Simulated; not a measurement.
The cost of calculations on C2HLiSe

C2HLiSe (SMILES [Li-]1[C]2=C[Se+]12) has 5 atoms, and is taken here as neutral and with spin multiplicity 1. A run at the CCSD(T)/def2-TZVPP level (143 basis functions) finished in 53 s, on 2 threads of an AMD EPYC (Zen 3). Every run below took under a minute.

Neighbour distances include: C–Se 2.03 to 2.22 Å, Li–Se 2.46 Å, C–C 1.28 Å, Li–C 1.97 Å. Single points, run with an electronic-structure code. Each one ran with 2 threads of an AMD EPYC (Zen 3).

Method   Basis                       Energy (hartree)  Correlation energy (hartree)  HOMO–LUMO gap (eV)  Dipole (D)  Wall time  Notes
PBE0     def2-TZVPD (157 functions)  −2485.45369       –                             4.09                4.23        9.0 s      also forces
CCSD(T)  def2-TZVPP (143 functions)  −2484.23299       −0.65444                      –                   –           53 s       11 frozen orbitals

No ratio is drawn from the two times, since the runs differ in settings.

Another geometry was used too. Neighbour distances include: C–Se 2.00 to 2.28 Å, Li–Se 2.46 Å, C–C 1.27 Å, Li–C 1.94 Å. Single point, computed with an electronic-structure code. Settings: def2-SVP (74 functions); no search from other starts. r²SCAN-D4 took 3.6 s on 2 threads of an AMD EPYC (Zen 3). Result: energy −2485.40517 hartree.

The CCSD(T)/def2-TZVPP run was launched with:
    dft run input.yaml --threads 2 --pin off --max-ram 4350MiB --events-out events.jsonl --progress --plain --runs-dir runs

Times are wall-clock times, each measured once on a host shared with other jobs, which makes it rough. The program was a development build of December 2026, and later builds may differ in speed. Unless noted, its times include a search for a lower state from other starts. Results belong to these settings; their convergence is not shown here.
